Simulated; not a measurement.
# How long does CCSD(T) take for C7H3F5?

C7H3F5 (SMILES Cc1c(F)c(F)c(F)c(F)c1F) has 15 atoms, and is taken here as neutral and with spin multiplicity 1. A run at the CCSD(T)/def2-TZVPP level (414 basis functions) needed 35 s, on one NVIDIA H100 GPU and 4 threads of an AMD EPYC 7R13 (Zen 3).

Neighbour distances: C–F 1.32 to 1.33 Å, C–C 1.38 to 1.49 Å, C–H 1.09 Å. Single points, computed with an electronic-structure code. Each run used one NVIDIA H100 GPU and 4 threads of an AMD EPYC 7R13 (Zen 3).

| Method | Basis | Energy (hartree) | Correlation energy (hartree) | HOMO–LUMO gap (eV) | Dipole (D) | Wall time | Notes |
| --- | --- | --- | --- | --- | --- | --- | --- |
| LDA | def2-TZVPP (414 functions) | −762.47828 | – | 4.67 | – | 7.0 s |  |
| revPBE-D4 | def2-TZVPP (414 functions) | −767.85701 | – | 4.72 | – | 5.5 s |  |
| B97M-V | def2-TZVPP (414 functions) | −767.88973 | – | 5.22 | – | 7.0 s |  |
| r²SCAN-D4 | def2-TZVPP (414 functions) | −767.70334 | – | 5.09 | 1.97 | 5.5 s | also forces |
| CAM-B3LYP-D4 | def2-TZVPP (414 functions) | −767.80820 | – | 9.09 | – | 7.0 s |  |
| HSE06-D4 | def2-TZVPP (414 functions) | −767.24101 | – | 5.98 | – | 4.5 s |  |
| PBE0-D4 | def2-TZVPP (414 functions) | −767.27567 | – | 6.75 | – | 4.0 s |  |
| PBE-QIDH | def2-TZVPP (414 functions) | −767.14771 | – | – | – | 5.5 s | 12 frozen orbitals |
| MP2 | def2-QZVPP (774 functions) | −766.81747 | −2.50258 | – | – | 12 s | 12 frozen orbitals |
| RPA@PBE | def2-TZVPP (414 functions) | −767.64623 | −3.49703 | – | – | 10 s | 12 frozen orbitals |
| CCSD(T) | def2-TZVPP (414 functions) | −766.70585 | −2.42308 | – | – | 35 s | 12 frozen orbitals |

No ratio to LDA/def2-TZVPP is drawn for the higher levels, because of different settings or a GPU on a shared host.

The CCSD(T)/def2-TZVPP run was launched with `dft run in.yaml --threads 4 --pin off --events-out ev --progress --plain --max-ram 66560MiB --backend cuda --devices 0, --max-vram 37GiB`.

Times are wall-clock times, each measured once on a shared host, where other jobs can slow it. Other jobs may have used the GPU too. The program was a development build of December 2026, and later builds may differ in speed. Unless noted, its times include a search for a lower state from other starts. Results belong to these settings; their convergence is not shown here.
